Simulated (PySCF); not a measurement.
# C5H5BO: results and run times by method

C5H5BO (SMILES C#CC#CBOC) has 12 atoms, and is taken here as neutral and with spin multiplicity 1. An NMR calculation at the B3LYP/pcSseg-1 level (144 basis functions) took 10 s in PySCF, on 1 thread of an Arm Neoverse V1.

Neighbour distances include: C–O 1.41 Å, B–O 1.34 Å, C–C 1.22 to 1.37 Å, B–C 1.53 Å. NMR calculations, computed with PySCF 2.14.0 (with in-house routines). Settings: pcSseg-1 (144 functions); density fitting. Each run used 1 thread of an Arm Neoverse V1.

| Method | Mean C shielding (ppm) | Mean H shielding (ppm) | HOMO–LUMO gap (eV) | Wall time |
| --- | --- | --- | --- | --- |
| BLYP | 97.9 | 27.56 | 3.61 | 17 s |
| PBE | 101.1 | 27.35 | 3.62 | 17 s |
| B3LYP | 100.8 | 27.62 | 5.14 | 10 s |
| B97-2 | 106.6 | 27.62 | 5.28 | 10 s |
| BHandHLYP | 104.9 | 27.71 | 7.48 | 11 s |

On like hardware and at like settings, B3LYP took about 0.58 times as long as PBE. A ratio under one can come from fewer iterations or a quieter host.

Each time is the wall time of a single run on a host shared with other jobs, which makes it rough. The results hold for the settings shown, and need not be converged.
